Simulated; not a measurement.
Timings for C4H8Si: LDA, CCSD(T) and more

C4H8Si (SMILES C=C1[SiH2]C1C) has 13 atoms, and is taken here as neutral and with spin multiplicity 1. A run at the CCSD(T)/def2-TZVPP level (278 basis functions) took 84 s, on 4 threads of an Intel Xeon Platinum 8581C (Emerald Rapids). Every run below took under five minutes.

Neighbour distances: Si–C 1.82 to 1.88 Å, C–C 1.32 to 1.51 Å, Si–H 1.48 Å, C–H 1.09 Å. Single points, computed with an electronic-structure code. Hardware for each run: 4 threads of an Intel Xeon Platinum 8581C (Emerald Rapids).

Method      Basis                       Energy (hartree)  Correlation energy (hartree)  HOMO–LUMO gap (eV)  Dipole (D)  Wall time  Notes
LDA         def2-TZVPP (278 functions)  −444.07212        –                             4.30                –           1.0 s
BLYP-D4     def2-TZVPP (278 functions)  −446.65494        –                             4.43                –           1.6 s
B97M-V      def2-TZVPP (278 functions)  −446.65457        –                             4.87                –           4.6 s
r²SCAN-D4   def2-TZVPP (278 functions)  −446.59718        –                             4.80                0.43        2.9 s      also forces
HSE06-D4    def2-TZVPP (278 functions)  −446.39367        –                             5.70                –           2.3 s
PBE0-D4     def2-TZVPP (278 functions)  −446.41064        –                             6.48                –           2.1 s
r²SCANh-D4  def2-TZVPP (278 functions)  −446.58914        –                             5.57                –           3.2 s
B2PLYP      def2-TZVPP (278 functions)  −446.44796        –                             –                   –           4.1 s      9 frozen orbitals
MP2         def2-QZVPP (538 functions)  −445.89891        −0.83771                      –                   –           24 s       9 frozen orbitals
RPA@PBE     def2-TZVPP (278 functions)  −446.33130        −1.33989                      –                   –           3.9 s      9 frozen orbitals
CCSD(T)     def2-TZVPP (278 functions)  −445.92013        −0.87486                      –                   –           84 s       9 frozen orbitals

On like hardware and at like settings, B2PLYP/def2-TZVPP took about 4.1 times as long as LDA/def2-TZVPP, RPA@PBE/def2-TZVPP about 3.9 times and CCSD(T)/def2-TZVPP about 84 times. No ratio to LDA/def2-TZVPP is drawn for r²SCAN-D4/def2-TZVPP or MP2/def2-QZVPP, since the runs differ in settings.

The CCSD(T)/def2-TZVPP run was launched with:
    dft run in.yaml --threads 4 --pin off --events-out ev --progress --plain --max-ram 10444MiB

Each time is the wall time of a single run on a host shared with other jobs, which makes it rough. The program was a development build of December 2026, and later builds may differ in speed. Unless noted, its times include a search for a lower state from other starts. The results hold for the settings shown, and need not be converged.
